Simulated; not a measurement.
# How long does CCSD(T) take for Si2H2OClF?

Si2H2OClF (SMILES F[SiH2]O[Si]Cl) has 7 atoms, and is taken here as neutral and with spin multiplicity 1. A run at the CCSD(T)/def2-SVP level (92 basis functions) needed 4.5 s, on 1 thread of an Intel Xeon 6975P-C (Granite Rapids). Every run below took under ten seconds.

Neighbour distances: Si–Cl 2.16 Å, Si–F 1.63 Å, Si–O 1.68 to 1.69 Å, Si–H 1.49 Å. Single points, computed with an electronic-structure code. Each run used 1 thread of an Intel Xeon 6975P-C (Granite Rapids).
- PBE0 (def2-TZVPD, 230 functions; also forces): 8.7 s; energy −1215.17277 hartree, HOMO–LUMO gap 5.42 eV, dipole 0.44 D
- MP2 (def2-TZVPP, 216 functions; 17 frozen orbitals): 5.4 s; energy −1214.02216 hartree, correlation energy −0.88746 hartree
- CCSD(T) (def2-SVP, 92 functions; 17 frozen orbitals): 4.5 s; energy −1213.25914 hartree, correlation energy −0.72492 hartree

No ratio to PBE0/def2-TZVPD is drawn for MP2/def2-TZVPP or CCSD(T)/def2-SVP, since the runs differ in settings.

Another geometry was used too. Neighbour distances: Si–Cl 2.05 Å, Si–F 1.60 Å, Si–O 1.62 Å, Si–H 1.45 Å. Single point, computed with an electronic-structure code. Settings: def2-SVP (92 functions); no search from other starts. r²SCAN-D4 took 1.4 s on 1 thread of an Intel Xeon 6975P-C (Granite Rapids). Result: energy −1214.98682 hartree, HOMO–LUMO gap 3.72 eV.

The CCSD(T)/def2-SVP run was launched with `dft run input.yaml --threads 1 --pin off --max-ram 2610MiB --events-out events.jsonl --progress --plain --runs-dir runs`.

Times are wall-clock times, each measured once on a shared host, where other jobs can slow it. The program was a development build of December 2026, and later builds may differ in speed. Unless noted, its times include a search for a lower state from other starts. Results belong to these settings; their convergence is not shown here.
